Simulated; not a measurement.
The cost of calculations on CH4BIn

CH4BIn (SMILES [BH][CH2][InH+]) has 7 atoms, and is taken here with a charge of +1 and with spin multiplicity 2. A run at the CCSD(T)/def2-SVP level (74 basis functions) took 25 s, on 1 thread of an Arm Neoverse N1. Every run below took under a minute.

Neighbour distances include: In–C 2.45 Å, B–C 1.42 Å, In–H 1.77 Å, C–H 1.10 Å. Single points, computed with an electronic-structure code. Settings: unrestricted; core potential. Each run used 1 thread of an Arm Neoverse N1.

Method   Basis                       Energy (hartree)  Correlation energy (hartree)  Wall time  Notes
MP2      def2-TZVPP (168 functions)  −254.31713        −0.50682                      16 s       6 frozen orbitals
CCSD(T)  def2-SVP (74 functions)     −254.04966        −0.31820                      25 s       6 frozen orbitals

No cost ratio is given, since the runs differ in settings.

The CCSD(T)/def2-SVP run was launched with:
    dft run input.yaml --threads 1 --pin off --max-ram 2610MiB --events-out events.jsonl --progress --plain --runs-dir runs

Times are wall-clock times, each measured once on a shared host, where other jobs can slow it. The program was a development build of December 2026, and later builds may differ in speed. Unless noted, its times include a search for a lower state from other starts. The results hold for the settings shown, and need not be converged.
